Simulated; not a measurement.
# Sr2CaI6 at 2 levels of theory: results, times and hardware

The system is a crystal of composition Sr2CaI6. A relaxation of cell and atoms at the r²SCAN+rVV10 level (9 atoms, 6×6×4 k mesh) took 4.1 min, on 4 threads of an Intel Xeon at 2.5 GHz (Skylake/Cascade Lake).

Starting cell: 9 atoms, space group P-3m1, edges of 8.947, 8.947 and 5.064 Å, angles of 90°, 90° and 120°, 39.00 Å³ per atom. Relaxation of cell and atoms, run with an electronic-structure code. Settings: plane waves to 500 eV with PAW; a 6×6×4 k mesh; no spin polarisation. r²SCAN+rVV10 took 4.1 min on 4 threads of an Intel Xeon at 2.5 GHz (Skylake/Cascade Lake). Result: relaxed volume 40.15 Å³/atom, gap 2.53 eV.

Starting cell: 9 atoms, space group P-3m1, edges of 8.395, 8.395 and 6.778 Å, angles of 90°, 90° and 120°, 45.97 Å³ per atom. Relaxation of cell and atoms, computed with an electronic-structure code. Settings: plane waves to 420 eV with PAW; a 6×6×4 k mesh; no spin polarisation. PBEsol took 5.6 min on 4 threads of an Intel Xeon at 2.5 GHz (Skylake/Cascade Lake). Result: relaxed volume 39.00 Å³/atom, gap 2.05 eV.

The r²SCAN+rVV10 run was launched with `dft run input.yaml --threads 4 --pin off --max-ram 4608MiB --backend cpu --events-out ev --progress --plain --runs-dir out`.

Times are wall-clock times, each measured once on a shared host, where other jobs can slow it. The program was a development build of December 2026, and later builds may differ in speed. Gaps are read on the k mesh, which can miss the band edges. Results belong to these settings; their convergence is not shown here.
